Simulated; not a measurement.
BSi2H3F at 2 levels of theory: results, times and hardware

BSi2H3F (SMILES F[SiH]B[SiH]) has 7 atoms, and is taken here as neutral and with spin multiplicity 2. A run at the r²SCAN-D4/def2-SVP level (79 basis functions) finished in 2.8 s, on 1 thread of an Intel Xeon 6975P-C (Granite Rapids).

Neighbour distances: Si–F 1.65 Å, B–Si 1.86 to 1.88 Å, Si–H 1.46 to 1.49 Å, B–H 1.18 Å. Single points, run with an electronic-structure code. Settings: unrestricted. Hardware for each run: 1 thread of an Intel Xeon 6975P-C (Granite Rapids).

Method     Basis                    Energy (hartree)  Wall time  Notes
r²SCAN-D4  def2-SVP (79 functions)  −705.00486        2.8 s      no search from other starts
HF         STO-3G (31 functions)    −695.19903        0.50 s

No ratio is drawn from the two times, since the runs differ in settings. ⟨S²⟩ of the unrestricted determinant reaches 1.60, against 0.75 for a pure spin state.

The r²SCAN-D4/def2-SVP run was launched with:
    dft run input.yaml --threads 1 --pin off --max-ram 2610MiB --events-out events.jsonl --progress --plain --runs-dir runs

Times are wall-clock times, each measured once on a host shared with other jobs, which makes it rough. The times of the program are those of a development build of December 2026. Unless noted, its times include a search for a lower state from other starts. Results belong to these settings; their convergence is not shown here.
